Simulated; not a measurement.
# What HF and r²SCAN cost for C4H11BSSi

C4H11BSSi (SMILES CC1=C[S+]([SiH3])[BH2-]C1) has 18 atoms, and is taken here as neutral and with spin multiplicity 1. A run at the r²SCAN-D4/def2-SVP level (161 basis functions) took 3.0 s, on 4 threads of an Arm Neoverse V1. Every run below took under ten seconds.

Neighbour distances include: Si–S 2.19 Å, C–S 1.78 Å, B–S 2.03 Å, C–C 1.33 to 1.50 Å. Single points, run with an electronic-structure code. Each one ran with 4 threads of an Arm Neoverse V1.
- r²SCAN-D4 (def2-SVP, 161 functions; no search from other starts): 3.0 s; energy −871.05136 hartree
- HF (STO-3G, 54 functions): 0.26 s; energy −859.20824 hartree

No ratio is drawn from the two times, since the runs differ in settings.

The r²SCAN-D4/def2-SVP run was launched with `dft run input.yaml --threads 4 --pin off --max-ram 7830MiB --events-out events.jsonl --progress --plain --runs-dir runs`.

Times are wall-clock times, each measured once on a shared host, where other jobs can slow it. The times of the program are those of a development build of December 2026. Unless noted, its times include a search for a lower state from other starts. The results hold for the settings shown, and need not be converged.
